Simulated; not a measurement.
# The cost of calculations on C6H9ClO

C6H9ClO (SMILES CC1COCC1=CCl) has 17 atoms, and is taken here as neutral and with spin multiplicity 1. A run at the r²SCAN-D4/def2-SVP level (161 basis functions) finished in 2.2 s, on 4 threads of an Arm Neoverse V1.

Neighbour distances: C–Cl 1.72 Å, C–O 1.41 Å, C–C 1.32 to 1.54 Å, C–H 1.08 to 1.10 Å. Single points, run with an electronic-structure code. Hardware for each run: 4 threads of an Arm Neoverse V1.

| Method | Basis | Energy (hartree) | Wall time | Notes |
| --- | --- | --- | --- | --- |
| r²SCAN-D4 | def2-SVP (161 functions) | −768.86723 | 2.2 s | no search from other starts |
| HF | STO-3G (53 functions) | −758.09131 | 0.26 s |  |

No cost ratio is given, since the runs differ in settings.

The r²SCAN-D4/def2-SVP run was launched with `dft run input.yaml --threads 4 --pin off --max-ram 7830MiB --events-out events.jsonl --progress --plain --runs-dir runs`.

Times are wall-clock times, each measured once on a shared host, where other jobs can slow it. The times of the program are those of a development build of December 2026. Unless noted, its times include a search for a lower state from other starts. Results belong to these settings; their convergence is not shown here.
